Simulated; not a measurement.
# Timings for CH2BFIn: r²SCAN, CCSD(T) and more

CH2BFIn (SMILES FB[CH][In]) has 6 atoms, and is taken here as neutral and with spin multiplicity 2. A run at the CCSD(T)/def2-SVP level (78 basis functions) finished in 56 s, on 1 thread of an Intel Xeon at 2.5 GHz (Skylake/Cascade Lake).

Neighbour distances include: In–C 2.25 Å, B–F 1.37 Å, B–C 1.50 Å, C–H 1.10 Å. Single points, computed with an electronic-structure code. Settings: unrestricted; core potential. Each one ran with 1 thread of an Intel Xeon at 2.5 GHz (Skylake/Cascade Lake).
- PBE0 (def2-TZVPD, 188 functions; also forces): 30 s; energy −354.02271 hartree, dipole 2.40 D
- MP2 (def2-TZVPP, 171 functions; 7 frozen orbitals): 61 s; energy −353.20171 hartree, correlation energy −0.74929 hartree
- CCSD(T) (def2-SVP, 78 functions; 7 frozen orbitals): 56 s; energy −352.74160 hartree, correlation energy −0.49125 hartree

No ratio to PBE0/def2-TZVPD is drawn for MP2/def2-TZVPP or CCSD(T)/def2-SVP, since the runs differ in settings.

Another geometry was used too. Neighbour distances include: In–C 2.34 Å, B–F 1.44 Å, B–C 1.45 Å, C–H 1.08 Å. Single point, run with an electronic-structure code. Settings: def2-SVP (78 functions); unrestricted; no search from other starts; core potential. r²SCAN-D4 took 6.9 s on 1 thread of an Intel Xeon at 2.5 GHz (Skylake/Cascade Lake). Result: energy −353.98625 hartree.

The CCSD(T)/def2-SVP run was launched with `dft run input.yaml --threads 1 --pin off --max-ram 2610MiB --events-out events.jsonl --progress --plain --runs-dir runs`.

Each time is the wall time of a single run on a shared host, where other jobs can slow it. The times of the program are those of a development build of December 2026. Unless noted, its times include a search for a lower state from other starts. Results belong to these settings; their convergence is not shown here.
